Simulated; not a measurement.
# CrHO3Cl at 2 levels of theory: results, times and hardware

CrHO3Cl has 6 atoms, and is taken here with a charge of +1 and with spin multiplicity 2. A run at the PBE0/def2-TZVPD level (223 basis functions) took 51 s, on 2 threads of an Arm Neoverse V2. Every run below took under a minute.

Neighbour distances: Cr–Cl 2.12 Å, Cr–O 1.54 to 1.73 Å, O–H 0.97 Å. Single point with forces, run with an electronic-structure code. Settings: cc-pVTZ (206 functions); unrestricted. r²SCANh-D3(BJ) took 59 s on 4 threads of an Arm Neoverse V1. Result: energy −1730.56654 hartree.

Another geometry was used too. Neighbour distances: Cr–Cl 2.13 Å, Cr–O 1.53 to 1.71 Å, O–H 0.97 Å. Single point, computed with an electronic-structure code. Settings: def2-TZVPD (223 functions); unrestricted. PBE0 took 51 s on 2 threads of an Arm Neoverse V2. Result: energy −1730.09610 hartree.

The PBE0/def2-TZVPD run was launched with `dft run input.yaml --threads 2 --pin off --max-ram 5220MiB --events-out events.jsonl --progress --plain --runs-dir runs`.

Each time is the wall time of a single run on a host shared with other jobs, which makes it rough. The program was a development build of December 2026, and later builds may differ in speed. Unless noted, its times include a search for a lower state from other starts. The results hold for the settings shown, and need not be converged.
